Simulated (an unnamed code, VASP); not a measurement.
The cost of calculations on TlSbO3

The system is a crystal of composition TlSbO3. A relaxation of cell and atoms at the r²SCAN+rVV10 level (10 atoms, 6×6×6 k mesh) finished in 48 s in the unnamed code, on 4 threads of an Arm Neoverse V1.

Starting cell: 10 atoms, space group P6_3/mmc, edges of 6.114, 6.114 and 5.435 Å, angles of 90°, 90° and 120°, 17.59 Å³ per atom. Relaxation of cell and atoms, computed with the unnamed code. Settings: plane waves to 500 eV with PAW; a 6×6×6 k mesh; no spin polarisation. r²SCAN+rVV10 took 48 s on 4 threads of an Arm Neoverse V1. Result: relaxed volume 17.22 Å³/atom, gap 3.04 eV.

The cell is the same as at the start above. Single point with forces and stress, computed with VASP 6.6.1. Settings: plane waves to 600 eV with PAW (O, Sb, Tl_d); a 6×6×6 k mesh; no spin polarisation; PBEsol. Result: gap 2.49 eV, pressure 0.0 GPa, largest force 0.046 eV/Å.

The r²SCAN+rVV10 run was launched with:
    dft run input.yaml --threads 4 --pin off --max-ram 4608MiB --backend cpu --events-out ev --progress --plain --runs-dir out

Times are wall-clock times, each measured once on a host shared with other jobs, which makes it rough. The unnamed code was a development build of December 2026, and later builds may differ in speed. Gaps are read on the k mesh, which can miss the band edges. Results belong to these settings; their convergence is not shown here.
